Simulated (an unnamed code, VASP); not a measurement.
# How long does r²SCAN take for Y2InGe2?

The system is a crystal of composition Y2InGe2. A run at the r²SCAN level (10 atoms, 5×5×8 k mesh) needed 35 min in VASP, with 1 MPI rank on an Intel Xeon.

Cell: 10 atoms, space group P4/mbm, edges of 7.434, 7.434 and 4.164 Å, angles of 90°, 23.01 Å³ per atom. Single point with forces, stress, Bader charges and fields on a grid, computed with the unnamed code. Settings: plane waves to 420 eV with PAW; a 6×6×8 k mesh; no spin polarisation; PBE. Result: no gap, pressure 0.5 GPa, largest force 0.048 eV/Å.

Another cell: 10 atoms, space group P4/mbm, edges of 7.334, 7.334 and 4.384 Å, angles of 90°, 23.58 Å³ per atom. Single point with forces and stress, run with VASP 6.6.1. Settings: plane waves to 520 eV with PAW (Ge_d, In_d, Y_sv); a 5×5×8 k mesh; no spin polarisation. r²SCAN took 35 min with 1 MPI rank on an Intel Xeon. Result: no gap, pressure −2.6 GPa, largest force 0.247 eV/Å.

The time of r²SCAN includes a first step with PBE, which took 9.4 min.

Each step of the r²SCAN run was launched with `mpirun -np 1 vasp_std > vasp.out`.

Times are wall-clock times, each measured once on a host shared with other jobs, which makes it rough. The unnamed code was a development build of December 2026. The results hold for the settings shown, and need not be converged.
